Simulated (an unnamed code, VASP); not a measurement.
# How long does r²SCAN take for MoSnO5?

The system is a crystal of composition MoSnO5. A relaxation of cell and atoms at the r²SCAN+rVV10 level (7 atoms, 6×6×4 k mesh) took 24 min in VASP, with 1 MPI rank on an Intel Xeon.

Starting cell: 7 atoms, space group P4/mmm, edges of 3.482, 3.482 and 5.321 Å, angles of 90°, 9.21 Å³ per atom. Relaxation of cell and atoms, computed with VASP 6.6.1. Settings: plane waves to 660 eV with PAW (Mo_sv, O, Sn_d); a 6×6×4 k mesh; no spin polarisation. r²SCAN+rVV10 took 24 min with 1 MPI rank on an Intel Xeon. Result: relaxed volume 9.22 Å³/atom, no gap.

The time of r²SCAN+rVV10 includes a first relaxation with PBE, which took 3.9 min.

Starting cell: 7 atoms, space group P4/mmm, edges of 3.710, 3.710 and 6.569 Å, angles of 90°, 12.92 Å³ per atom. Relaxation of cell and atoms, computed with the unnamed code. Further output: fields on a grid. Settings: plane waves to 420 eV with PAW; a 6×6×4 k mesh; no spin polarisation; PBEsol. Result: relaxed volume 9.88 Å³/atom, no gap.

Each step of the r²SCAN+rVV10 run was launched with `mpirun -np 1 vasp_std > vasp.out`.

Times are wall-clock times, each measured once on a host shared with other jobs, which makes it rough. The unnamed code was a development build of December 2026. Results belong to these settings; their convergence is not shown here.
